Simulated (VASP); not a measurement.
# How long does r²SCAN take for Pm3Au?

The system is a crystal of composition Pm3Au. A run at the r²SCAN level (4 atoms, 8×8×8 k mesh) took 4.5 h in VASP, with 1 MPI rank on an Intel Xeon.

Cell: 4 atoms, space group I4/mmm, edges of 4.887, 4.887 and 6.336 Å, angles of 112.7°, 112.7° and 90°, 31.71 Å³ per atom. Single point with forces, stress and populations, run with VASP 6.6.1. Settings: plane waves to 800 eV with PAW (Au, Pm); an 8×8×8 k mesh; spin-polarised. r²SCAN took 4.5 h with 1 MPI rank on an Intel Xeon. Result: no gap, pressure −2.7 GPa, net moment 16.63 μB.

The time of r²SCAN includes a first step with PBE, which took 62 min.

Another cell: 4 atoms, space group I4/mmm, edges of 6.101 Å, angles of 134.6°, 134.6° and 66.1°, 28.31 Å³ per atom. Single point with forces, stress and populations, run with VASP 6.6.1. Settings: plane waves to 600 eV with PAW (Au, Pm); a 4×4×4 k mesh; spin-polarised. PBE+U (U = 6 eV on Pm) took 6.4 min with 1 MPI rank on an Intel Xeon Platinum 8488C (Sapphire Rapids). Result: no gap, pressure 5.1 GPa, net moment 5.39 μB.

Each step of the r²SCAN run was launched with `mpirun -np 1 vasp_std > vasp.out`.

Times are wall-clock times, each measured once on a host shared with other jobs, which makes it rough. The 4×4×4 mesh is coarse, and a denser one would cost more. Some runs may not have reached the lowest state. Results belong to these settings; their convergence is not shown here.
